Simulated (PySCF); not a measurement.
# What KT2 and PBE0 cost for C5H11BO3

C5H11BO3 (SMILES C=COB(O)OC(C)C) has 20 atoms, and is taken here as neutral and with spin multiplicity 1. An NMR calculation at the PBE0/pcSseg-1 level (208 basis functions) took 2.0 min in PySCF, on 1 thread of an Intel Xeon at 2.5 GHz.

Neighbour distances include: C–O 1.36 to 1.42 Å, B–O 1.35 to 1.38 Å, C–C 1.33 to 1.52 Å, O–H 0.96 Å. NMR calculations, run with PySCF 2.14.0 (with in-house routines). Settings: pcSseg-1 (208 functions); density fitting. Each one ran with 1 thread of an Intel Xeon at 2.5 GHz.
- KT2: 2.6 min; mean C shielding 111.5 ppm, mean H shielding 28.39 ppm, HOMO–LUMO gap 5.30 eV
- PBE0 (continuum solvent, dimethylsulfoxide): 2.0 min; mean C shielding 109.8 ppm, mean H shielding 28.28 ppm, HOMO–LUMO gap 7.50 eV

No ratio is drawn from the two times, since the runs differ in settings.

Each time is the wall time of a single run on a host shared with other jobs, which makes it rough. The results hold for the settings shown, and need not be converged.
